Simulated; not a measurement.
# TiN3H6F at 2 levels of theory: results, times and hardware

TiN3H6F has 11 atoms, and is taken here as neutral and with spin multiplicity 1. A run at the r²SCAN-D4/def2-SVP level (117 basis functions) finished in 6.0 s, on 2 threads of an Arm Neoverse N1.

Neighbour distances include: Ti–F 1.77 Å, Ti–N 1.92 to 2.84 Å, N–N 1.42 to 1.44 Å, Ti–H 1.63 to 1.66 Å. Single points, computed with an electronic-structure code. Each one ran with 2 threads of an Arm Neoverse N1.

| Method | Basis | Energy (hartree) | HOMO–LUMO gap (eV) | Wall time | Notes |
| --- | --- | --- | --- | --- | --- |
| r²SCAN-D4 | def2-SVP (117 functions) | −1116.68757 | 2.60 | 6.0 s | no search from other starts |
| HF | STO-3G (44 functions) | −1102.64160 | – | 0.48 s |  |

No ratio is drawn from the two times, since the runs differ in settings.

The r²SCAN-D4/def2-SVP run was launched with `dft run input.yaml --threads 2 --pin off --max-ram 5220MiB --events-out events.jsonl --progress --plain --runs-dir runs`.

Times are wall-clock times, each measured once on a host shared with other jobs, which makes it rough. The program was a development build of December 2026, and later builds may differ in speed. Unless noted, its times include a search for a lower state from other starts. The results hold for the settings shown, and need not be converged.
